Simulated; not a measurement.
# Timings for Si48O96Cl: PBE, HSE06 and more

The system is a supercell of composition Si48O96Cl with a charge of +1 per cell. A run at the HSE06 level (145 atoms, 1×1×1 k mesh) needed 4.5 min, on 8 threads of an Intel Xeon 6975P-C (Granite Rapids), building on an earlier run. Every run below took under five minutes.

Cell: 145 atoms, edges of 11.362, 14.372 and 14.189 Å, angles of 90°, 90° and 108.4°, 15.16 Å³ per atom. Single points with forces, run with an electronic-structure code. Settings: a 1×1×1 k mesh; no spin polarisation. Hardware for each run: 8 threads of an Intel Xeon 6975P-C (Granite Rapids).

| Method | Basis | Gap (eV) | Largest force (eV/Å) | Wall time | Notes |
| --- | --- | --- | --- | --- | --- |
| PBE | PAW (an earlier set), 420 eV | 1.91 | 0.012 | 6.0 s | started from an earlier run |
| r²SCAN | PAW (an earlier set), 500 eV | 2.27 | 0.385 | 21 s |  |
| HSE06 | PAW (an earlier set), 420 eV | 3.70 | 1.008 | 4.5 min | started from an earlier run; also populations and analysis of states |

No ratio to PBE is drawn for r²SCAN or HSE06, since the runs differ in settings. The gap is 1.79 eV wider with HSE06 than with PBE.

The HSE06 run was launched with `dft run input.yaml --threads 8 --pin off --max-ram 19783MiB --backend cpu --events-out ev --progress --plain --runs-dir out`.

Each time is the wall time of a single run on a host shared with other jobs, which makes it rough. The times of the program are those of a development build of December 2026. Gaps lie between the cell's highest filled and lowest empty level on the k mesh. The results hold for the settings shown, and need not be converged.
